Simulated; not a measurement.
# CH4AlGeN at 4 levels of theory: results, times and hardware

CH4AlGeN has 8 atoms, and is taken here as neutral and with spin multiplicity 1. A run at the CCSD(T)/def2-SVP level (98 basis functions) took 12 s, on 2 threads of an Intel Xeon at 2.5 GHz (Skylake/Cascade Lake). Every run below took under a minute.

Neighbour distances include: Ge–N 1.85 Å, Ge–C 2.02 Å, Al–N 1.79 Å, C–N 1.46 Å. Single points, run with an electronic-structure code. Each one ran with 2 threads of an Intel Xeon at 2.5 GHz (Skylake/Cascade Lake).

| Method | Basis | Energy (hartree) | Correlation energy (hartree) | HOMO–LUMO gap (eV) | Dipole (D) | Wall time | Notes |
| --- | --- | --- | --- | --- | --- | --- | --- |
| PBE0 | def2-TZVPD (207 functions) | −2414.22607 | – | 4.23 | 0.64 | 21 s | also forces |
| MP2 | def2-TZVPP (208 functions) | −2412.63581 | −0.68907 | – | – | 13 s | 16 frozen orbitals |
| CCSD(T) | def2-SVP (98 functions) | −2412.11934 | −0.63045 | – | – | 12 s | 16 frozen orbitals |

No ratio to PBE0/def2-TZVPD is drawn for MP2/def2-TZVPP or CCSD(T)/def2-SVP, since the runs differ in settings.

Another geometry was used too. Neighbour distances include: Ge–N 1.79 Å, Ge–C 1.97 Å, Al–N 1.79 Å, C–N 1.51 Å. Single point, run with an electronic-structure code. Settings: def2-SVP (98 functions); no search from other starts. r²SCAN-D4 took 3.3 s on 2 threads of an Intel Xeon at 2.5 GHz (Skylake/Cascade Lake). Result: energy −2414.16381 hartree, HOMO–LUMO gap 3.56 eV.

The CCSD(T)/def2-SVP run was launched with `dft run input.yaml --threads 2 --pin off --max-ram 4350MiB --events-out events.jsonl --progress --plain --runs-dir runs`.

Times are wall-clock times, each measured once on a host shared with other jobs, which makes it rough. The times of the program are those of a development build of December 2026. Unless noted, its times include a search for a lower state from other starts. The results hold for the settings shown, and need not be converged.
